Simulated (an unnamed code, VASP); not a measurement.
What PBE and G₀W₀@HSE06 cost for CaHCl

The system is a crystal of composition CaHCl. A run at the G₀W₀@HSE06 level (6 atoms, 4×4×2 k mesh) needed 26 s in the unnamed code, on one NVIDIA H100 GPU and 2 threads of an AMD EPYC 7R13 (Zen 3).

Cell: 6 atoms, space group P4/nmm, edges of 3.851, 3.851 and 6.861 Å, angles of 90°, 16.96 Å³ per atom. Single points, run with the unnamed code. Settings: no spin polarisation.

Method       Basis        k mesh  Gap (eV)  Pressure (GPa)  Largest force (eV/Å)  Wall time  Hardware                                            Notes
PBE          PAW, 420 eV  4×4×4   4.34      4.0             1.145                 2.2 s      1 thread, Arm Neoverse V2                           also forces and stress
r²SCAN       PAW, 500 eV  6×6×4   4.87      3.2             1.210                 4.5 s      2 threads, AMD EPYC 7R13 (Zen 3)                    also forces, stress and bands on a path
HSE06        PAW, 420 eV  6×6×4   5.72      3.7             1.204                 77 s       1 × NVIDIA H100 + 2 threads, AMD EPYC 7R13 (Zen 3)  also forces, stress and bands on a path
PBE0         PAW, 420 eV  6×6×4   6.47      3.7             1.209                 2.0 min    1 × NVIDIA H100 + 2 threads, AMD EPYC 7R13 (Zen 3)  also forces, stress and bands on a path
G₀W₀@HSE06   PAW, 420 eV  4×4×2   7.34      –               –                     26 s       1 × NVIDIA H100 + 2 threads, AMD EPYC 7R13 (Zen 3)  231 empty bands; screening to 100 eV; contour deformation
G₀W₀@PBEsol  PAW, 420 eV  4×4×2   6.82      –               –                     18 s       1 × NVIDIA H100 + 2 threads, AMD EPYC 7R13 (Zen 3)  512 empty bands; screening to 170 eV; contour deformation

No ratio to PBE is drawn for the higher levels, since the runs differ in hardware and settings. The 7.34 eV of G₀W₀@HSE06 is a quasiparticle gap; its starting point has 5.72 eV. The forces show that the atoms are well away from equilibrium.

The cell is the same as above. Single points, computed with VASP 6.6.1. Settings: no spin polarisation.

Method      Basis                                k mesh  Gap (eV)  Pressure (GPa)  Largest force (eV/Å)  Hardware                                                  Notes
PBE-D3(BJ)  PAW (Ca_sv, Cl, H), 520 eV           6×6×4   4.35      2.1             1.171                 1 MPI rank, Intel Xeon Platinum 8259CL (Cascade Lake)     also forces and stress
r²SCAN      PAW (Ca_sv, Cl, H), 520 eV           8×8×4   4.88      3.5             1.248                 2 MPI ranks, AMD EPYC 9R45 (Zen 5)                        also forces, stress and bands on a path
HSE06       PAW (Ca_sv, Cl, H), 400 eV           4×4×2   5.73      3.7             1.229                 1 MPI rank, AMD EPYC 7R13 (Zen 3)                         also forces, stress and fields on a grid
evGW₀@LDA   PAW (Ca_sv_GW, Cl_GW, H_GW), 500 eV  4×4×2   7.22      –               –                     4 MPI ranks, Intel Xeon Platinum 8488C (Sapphire Rapids)  321 bands; screening to 120 eV; 4 iterations; PRECFOCK = Fast

The 7.22 eV of evGW₀@LDA is a quasiparticle gap; its starting point has 4.06 eV. The forces show that the atoms are well away from equilibrium.

The starting cell is the same as above. Relaxations of cell and atoms, computed with the unnamed code. Settings: a 7×7×4 k mesh; no spin polarisation. Each run used 1 thread of an Intel Xeon at 2.3 GHz.

Method  Basis        Relaxed volume (Å³/atom)  Gap (eV)  Wall time  Notes
PBE     PAW, 420 eV  18.07                     3.90      57 s
r²SCAN  PAW, 500 eV  16.68                     4.25      55 s       also fields on a grid

No ratio is drawn from the two times, since the runs differ in settings.

The r²SCAN (unnamed code, relaxation) run was launched with:
    dft run input.yaml --threads 1 --pin off --max-ram 3584MiB --backend cpu --events-out ev --progress --plain --runs-dir out

Times are wall-clock times, each measured once on a host shared with other jobs, which makes it rough. Other jobs may have used the GPU too. The unnamed code was a development build of December 2026, and later builds may differ in speed. Gaps are read on the k mesh, which can miss the band edges. The results hold for the settings shown, and need not be converged.
